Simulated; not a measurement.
# The cost of calculations on C5H9BOSi

C5H9BOSi (SMILES BC1=C(OC)[SiH2]C=C1) has 17 atoms, and is taken here as neutral and with spin multiplicity 1. A run at the r²SCAN-D4/def2-SVP level (161 basis functions) needed 9.9 s, on 2 threads of an Intel Xeon at 2.5 GHz (Skylake/Cascade Lake).

Neighbour distances include: Si–C 1.87 to 1.92 Å, C–O 1.33 to 1.41 Å, C–C 1.34 to 1.48 Å, B–C 1.53 Å. Single points, computed with an electronic-structure code. Each one ran with 2 threads of an Intel Xeon at 2.5 GHz (Skylake/Cascade Lake).

| Method | Basis | Energy (hartree) | HOMO–LUMO gap (eV) | Wall time | Notes |
| --- | --- | --- | --- | --- | --- |
| r²SCAN-D4 | def2-SVP (161 functions) | −584.93151 | 2.83 | 9.9 s | no search from other starts |
| HF | STO-3G (53 functions) | −576.03259 | – | 1.4 s |  |

No cost ratio is given, since the runs differ in settings.

The r²SCAN-D4/def2-SVP run was launched with `dft run input.yaml --threads 2 --pin off --max-ram 5220MiB --events-out events.jsonl --progress --plain --runs-dir runs`.

Times are wall-clock times, each measured once on a host shared with other jobs, which makes it rough. The program was a development build of December 2026, and later builds may differ in speed. Unless noted, its times include a search for a lower state from other starts. The results hold for the settings shown, and need not be converged.
